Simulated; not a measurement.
# Hf32TiO64 at 2 levels of theory: results, times and hardware

The system is a supercell of composition Hf32TiO64 with a charge of +1 per cell. A run at the r²SCAN level (97 atoms, 1×1×1 k mesh) finished in 5.9 s, on one NVIDIA H100 GPU and 4 threads of an AMD EPYC 7R13 (Zen 3). Every run below took under a minute.

Cell: 97 atoms, edges of 10.323, 10.425 and 10.705 Å, angles of 90°, 99.7° and 90°, 11.71 Å³ per atom. Single points with forces, computed with an electronic-structure code. Settings: spin-polarised; total moment held. Hardware for each run: one NVIDIA H100 GPU and 4 threads of an AMD EPYC 7R13 (Zen 3).

| Method | Basis | k mesh | Gap (eV) | Largest force (eV/Å) | Net moment (μB) | Wall time | Notes |
| --- | --- | --- | --- | --- | --- | --- | --- |
| PBE | PAW (an earlier set), 420 eV | 2×2×2 shifted | 0.74 | 0.034 | 1.00 | 40 s | started from an earlier run; also populations, field gradients and analysis of states |
| r²SCAN | PAW (an earlier set), 500 eV | 1×1×1 | 1.13 | 0.221 | 1.00 | 5.9 s |  |

No cost ratio is given, since the runs differ in settings.

Each time is the wall time of a single run on a shared host, where other jobs can slow it. Other jobs may have used the GPU too. The program was a development build of December 2026, and later builds may differ in speed. With spin, its times can include a search for a lower state. Gaps lie between the cell's highest filled and lowest empty level on the k mesh. Some runs may not have reached the lowest state. The results hold for the settings shown, and need not be converged.
